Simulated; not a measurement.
# What r²SCAN and CCSD(T) cost for C3H7AlF2O

C3H7AlF2O (SMILES CCC[O][Al]([F])[F]) has 14 atoms, and is taken here as neutral and with spin multiplicity 1. A run at the CCSD(T)/def2-SVP level (137 basis functions) needed 14 s, on 2 threads of an AMD EPYC 9R45 (Zen 5). Every run below took under a minute.

Neighbour distances include: Al–F 1.66 Å, Al–O 1.70 Å, C–O 1.40 Å, C–C 1.52 to 1.53 Å. Single points, run with an electronic-structure code. Hardware for each run: 2 threads of an AMD EPYC 9R45 (Zen 5).

| Method | Basis | Energy (hartree) | Correlation energy (hartree) | Wall time | Notes |
| --- | --- | --- | --- | --- | --- |
| MP2 | def2-TZVPP (326 functions) | −635.06013 | −1.33721 | 5.1 s | 11 frozen orbitals |
| CCSD(T) | def2-SVP (137 functions) | −634.27696 | −1.11919 | 14 s | 11 frozen orbitals |

No ratio is drawn from the two times, since the runs differ in settings.

Another geometry was used too. Neighbour distances include: Al–F 1.64 to 1.65 Å, Al–O 1.64 Å, C–O 1.40 Å, C–C 1.52 to 1.53 Å. Single point, computed with an electronic-structure code. Settings: def2-SVP (137 functions); no search from other starts. r²SCAN-D4 took 0.96 s on 2 threads of an AMD EPYC 9R45 (Zen 5). Result: energy −635.47031 hartree, HOMO–LUMO gap 6.17 eV.

The CCSD(T)/def2-SVP run was launched with `dft run input.yaml --threads 2 --pin off --max-ram 6090MiB --events-out events.jsonl --progress --plain --runs-dir runs`.

Times are wall-clock times, each measured once on a shared host, where other jobs can slow it. The times of the program are those of a development build of December 2026. Unless noted, its times include a search for a lower state from other starts. The results hold for the settings shown, and need not be converged.
